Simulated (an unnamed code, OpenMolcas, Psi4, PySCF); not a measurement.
The cost of calculations on CH2P2

CH2P2 (SMILES P#CP) has 5 atoms, and is taken here as neutral and with spin multiplicity 1.

Neighbour distances: C–P 1.56 to 1.75 Å, P–H 1.40 Å. Single points, computed with the unnamed code. Settings: STO-3G (25 functions). Hardware for each run: 1 thread of an Arm Neoverse V1.

Method    Energy (hartree)  Correlation energy (hartree)  Wall time  Notes
PBE       −713.35729        –                             1.4 s
revPBE    −713.61190        –                             1.4 s
r²SCAN    −713.69025        –                             3.6 s
HF        −712.30377        –                             0.18 s
B3LYP     −713.74611        –                             1.5 s
PBE0      −713.45046        –                             1.4 s
ωB97M-V   −713.80116        –                             23 s
B2PLYP    −713.39506        –                             2.2 s      11 frozen orbitals
MP2       −712.50885        −0.20508                      0.20 s     11 frozen orbitals
RPA@PBE   −712.58916        −0.29911                      2.1 s      11 frozen orbitals
CCSD(T)   −712.52036        −0.21659                      0.24 s     11 frozen orbitals
CCSDT     −712.52047        −0.21669                      0.50 s     11 frozen orbitals
CCSDT(Q)  −712.52387        −0.22010                      0.54 s     11 frozen orbitals
CCSDTQ    −712.52360        −0.21983                      9.0 s      11 frozen orbitals
full CI   −712.52376        –                             55 s       11 frozen orbitals

At the same numerical settings on the same kind of machine, r²SCAN took about 2.6 times as long as PBE, ωB97M-V about 16 times and B2PLYP about 1.5 times. No ratio to PBE is drawn for some of the others, because of different settings, a very short run or possibly different loads on the hosts. CCSDTQ lies 3.24 millihartree below CCSD(T).

The geometry is the same as above. Single points, computed with Psi4 1.11.

Method  Basis                      Energy (hartree)  Correlation energy (hartree)  HOMO–LUMO gap (eV)  Dipole (D)  Hardware                                                     Notes
SVWN5   6-311G** (82 functions)    −719.10519        –                             3.57                1.16        1 thread, Intel Xeon Platinum 8275CL (Skylake/Cascade Lake)
r²SCAN  def2-TZVP (117 functions)  −721.91083        –                             3.81                0.96        1 thread, Intel Xeon Platinum 8259CL (Cascade Lake)          also forces
B3LYP   6-31G* (57 functions)      −721.95008        –                             5.12                1.16        1 thread, Intel Xeon 6975P-C (Granite Rapids)                Cartesian functions; also forces
MP3     cc-pVTZ (126 functions)    −722.38377        −0.47380                      –                   –           1 thread, AMD EPYC 7B13 (Zen 3)                              11 frozen orbitals; DKH2; density fitting; density fitting for correlation

No ratio to SVWN5/6-311G** is drawn for r²SCAN/def2-TZVP, B3LYP/6-31G* or MP3/cc-pVTZ, since the runs differ in hardware and settings.

The geometry is the same as above. Single points with forces, computed with PySCF 2.14.0. Each one ran with 1 thread of an Intel Xeon at 2.7 GHz.

Method  Basis                    Energy (hartree)  Correlation energy (hartree)  HOMO–LUMO gap (eV)  Dipole (D)  Notes
PBE     pcseg-2 (126 functions)  −721.63840        –                             3.49                0.96
HF      def2-SVP (60 functions)  −720.19934        –                             11.18               0.73
PBE0    def2-SVP (60 functions)  −721.39738        –                             5.48                0.98
MP2     def2-SVP (60 functions)  −720.56421        −0.36487                      –                   –           11 frozen orbitals

The geometry is the same as above. Single points, run with OpenMolcas 26.06. Hardware for each run: 1 thread of an Arm Neoverse V2.

Method  Basis                    Energy (hartree)  Correlation energy (hartree)  HOMO–LUMO gap (eV)  Dipole (D)  Notes
BP86    6-31G* (54 functions)    −721.97963        –                             3.64                1.30        also forces
HF      def2-SVP (60 functions)  −720.19934        –                             11.18               0.73        also forces
B3LYP   6-31G* (54 functions)    −721.94433        –                             5.12                1.16        also forces
MP2     def2-SVP (60 functions)  −720.56421        −0.36487                      –                   –           11 frozen orbitals

The MP3/cc-pVTZ run was launched with:
    psi4 --qcschema ch2p2.json -n 1 --memory 1600MB

Times are wall-clock times, each measured once on a shared host, where other jobs can slow it. The unnamed code was a development build of December 2026, and later builds may differ in speed. Unless noted, its times include a search for a lower state from other starts. Results belong to these settings; their convergence is not shown here.
